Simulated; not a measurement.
# C4H8BN: results and run times by method

C4H8BN (SMILES NB1CC=CC1) has 14 atoms, and is taken here as neutral and with spin multiplicity 3, which need not be its ground state. A run at the PBE0/def2-SVPD level (184 basis functions) took 14 s, on 2 threads of an Intel Xeon at 2.7 GHz. Every run below took under a minute.

Neighbour distances include: C–C 1.35 to 1.51 Å, B–N 1.40 Å, B–C 1.60 Å, N–H 1.01 Å. Single point, computed with an electronic-structure code. Settings: def2-SVPD (184 functions); unrestricted. PBE0 took 14 s on 2 threads of an Intel Xeon at 2.7 GHz. Result: energy −236.28600 hartree.

Another geometry was used too. Neighbour distances include: C–C 1.32 to 1.50 Å, B–N 1.38 Å, B–C 1.60 Å, N–H 1.01 Å. Single point, computed with an electronic-structure code. Settings: def2-SVP (124 functions); unrestricted; no search from other starts. r²SCAN-D4 took 4.8 s on 2 threads of an Intel Xeon at 2.7 GHz. Result: energy −236.40421 hartree.

The PBE0/def2-SVPD run was launched with `dft run input.yaml --threads 2 --pin off --max-ram 4350MiB --events-out events.jsonl --progress --plain --runs-dir runs`.

Each time is the wall time of a single run on a shared host, where other jobs can slow it. The program was a development build of December 2026, and later builds may differ in speed. Unless noted, its times include a search for a lower state from other starts. Results belong to these settings; their convergence is not shown here.
